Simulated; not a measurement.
# How long does PBE0 take for C6H8?

C6H8 (SMILES [CH2]C(=C)C([CH2])=C) has 14 atoms, and is taken here as neutral and with spin multiplicity 3, which need not be its ground state. A geometry optimisation at the PBE0-D4/def2-TZVPP level (298 basis functions) took 2.0 min, on 4 threads of an Intel Xeon at 2.5 GHz (Skylake/Cascade Lake). Every run below took under five minutes.

Neighbour distances at the start: C–C 1.40 to 1.51 Å, C–H 1.10 Å. Geometry optimisations, computed with an electronic-structure code. Settings: unrestricted.

| Method | Basis | Energy (hartree) | Wall time | Hardware |
| --- | --- | --- | --- | --- |
| PBE-D4 | def2-SVP (124 functions) | −232.84267 | 23 s | 4 threads, Arm Neoverse N1 |
| HF | 6-31G* (106 functions) | −231.77808 | 21 s | 4 threads, Arm Neoverse N1 |
| PBE0-D4 | def2-TZVPP (298 functions) | −233.12791 | 2.0 min | 4 threads, Intel Xeon at 2.5 GHz (Skylake/Cascade Lake) |

No ratio to PBE-D4/def2-SVP is drawn for PBE0-D4/def2-TZVPP, since the runs differ in hardware and settings. ⟨S²⟩ of the unrestricted determinant reaches 2.43, against 2.00 for a pure spin state.

The PBE0-D4/def2-TZVPP run was launched with `dft run input.yaml --threads 4 --pin off --max-ram 10240MiB --backend cpu --events-out ev --progress --plain --runs-dir out`.

Times are wall-clock times, each measured once on a host shared with other jobs, which makes it rough. The times of the program are those of a development build of December 2026. Unless noted, its times include a search for a lower state from other starts. The results hold for the settings shown, and need not be converged.
